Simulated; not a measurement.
# How long does HSE06 take for MgSi47C48H?

The system is a supercell of composition MgSi47C48H with a charge of +1 per cell. A run at the HSE06 level (97 atoms, 1×1×1 shifted k mesh) took 4.8 min, on 8 threads of an Intel Xeon Platinum 8488C (Sapphire Rapids), building on an earlier run. Every run below took under five minutes.

Cell: 97 atoms, edges of 10.718, 10.718 and 10.129 Å, angles of 90°, 90° and 120°, 10.39 Å³ per atom. Single points with forces, run with an electronic-structure code. Settings: spin-polarised; total moment held. Hardware for each run: 8 threads of an Intel Xeon Platinum 8488C (Sapphire Rapids).

| Method | Basis | k mesh | Gap (eV) | Largest force (eV/Å) | Net moment (μB) | Wall time | Notes |
| --- | --- | --- | --- | --- | --- | --- | --- |
| PBE | PAW (an earlier set), 420 eV | 2×2×2 shifted | 0.24 | 0.087 | 2.00 | 74 s | started from an earlier run; also populations, field gradients and analysis of states |
| r²SCAN | PAW (an earlier set), 500 eV | 1×1×1 shifted | 0.48 | 0.420 | 2.00 | 35 s |  |
| HSE06 | PAW (an earlier set), 420 eV | 1×1×1 shifted | – | 0.298 | – | 4.8 min | started from an earlier run; also populations, field gradients and analysis of states |

No ratio to PBE is drawn for r²SCAN or HSE06, since the runs differ in settings. At one k point in this cell, the results of HSE06 may be off.

The HSE06 run was launched with `dft run input.yaml --threads 8 --pin off --max-ram 19783MiB --backend cpu --events-out ev --progress --plain --runs-dir out`.

Each time is the wall time of a single run on a shared host, where other jobs can slow it. The times of the program are those of a development build of December 2026. With spin, its times can include a search for a lower state. Gaps lie between the cell's highest filled and lowest empty level on the k mesh. The results hold for the settings shown, and need not be converged.
